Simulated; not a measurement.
# How long does PBE0 take for C2H3Al2F?

C2H3Al2F (SMILES [F][AlH][C]#[C][AlH2]) has 8 atoms, and is taken here as neutral and with spin multiplicity 3, which need not be its ground state. A run at the PBE0/def2-TZVPD level (227 basis functions) took 92 s, on 2 threads of an AMD EPYC (Zen 3).

Neighbour distances: Al–F 1.67 Å, Al–C 1.90 to 1.92 Å, C–C 1.23 Å, Al–H 1.56 to 1.58 Å. Single point, run with an electronic-structure code. Settings: def2-TZVPD (227 functions); unrestricted. PBE0 took 92 s on 2 threads of an AMD EPYC (Zen 3). Result: energy −662.24671 hartree.

Another geometry was used too. Neighbour distances: Al–F 1.65 Å, Al–C 1.95 Å, C–C 1.23 Å, Al–H 1.52 to 1.55 Å. Single point, run with an electronic-structure code. Settings: def2-SVP (93 functions); unrestricted; no search from other starts. r²SCAN-D4 took 13 s on 2 threads of an AMD EPYC (Zen 3). Result: energy −662.14988 hartree.

The PBE0/def2-TZVPD run was launched with `dft run input.yaml --threads 2 --pin off --max-ram 4350MiB --events-out events.jsonl --progress --plain --runs-dir runs`.

Times are wall-clock times, each measured once on a host shared with other jobs, which makes it rough. The program was a development build of December 2026, and later builds may differ in speed. Unless noted, its times include a search for a lower state from other starts. The results hold for the settings shown, and need not be converged.
